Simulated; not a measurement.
# The cost of calculations on Cd15S17

The system is a supercell of composition Cd15S17 with a charge of +1 per cell. A run at the HSE06 level (32 atoms, 1×1×1 shifted k mesh) finished in 2.0 min, on 8 threads of an Intel Xeon 6975P-C (Granite Rapids), building on an earlier run. Every run below took under five minutes.

Cell: 32 atoms, edges of 8.328, 8.328 and 13.535 Å, angles of 90°, 90° and 120°, 25.40 Å³ per atom. Single points with forces, run with an electronic-structure code. Settings: a 1×1×1 shifted k mesh; spin-polarised; total moment held. Each one ran with 8 threads of an Intel Xeon 6975P-C (Granite Rapids).

| Method | Basis | Gap (eV) | Largest force (eV/Å) | Net moment (μB) | Wall time | Notes |
| --- | --- | --- | --- | --- | --- | --- |
| PBE | PAW (an earlier set), 550 eV | 0.40 | 0.019 | 1.00 | 13 s |  |
| r²SCAN | PAW (an earlier set), 500 eV | 0.62 | 0.211 | 1.00 | 18 s |  |
| HSE06 | PAW (an earlier set), 420 eV | – | 0.488 | – | 2.0 min | started from an earlier run; also populations, field gradients and analysis of states |

No ratio to PBE is drawn for r²SCAN or HSE06, since the runs differ in settings. At one k point in this cell, the results of HSE06 may be off.

The HSE06 run was launched with `dft run input.yaml --threads 8 --pin off --max-ram 18841MiB --backend cpu --events-out ev --progress --plain --runs-dir out`.

Times are wall-clock times, each measured once on a host shared with other jobs, which makes it rough. The times of the program are those of a development build of December 2026. With spin, its times can include a search for a lower state. Gaps lie between the cell's highest filled and lowest empty level on the k mesh. The 1×1×1 mesh is coarse, and a denser one would cost more. Results belong to these settings; their convergence is not shown here.
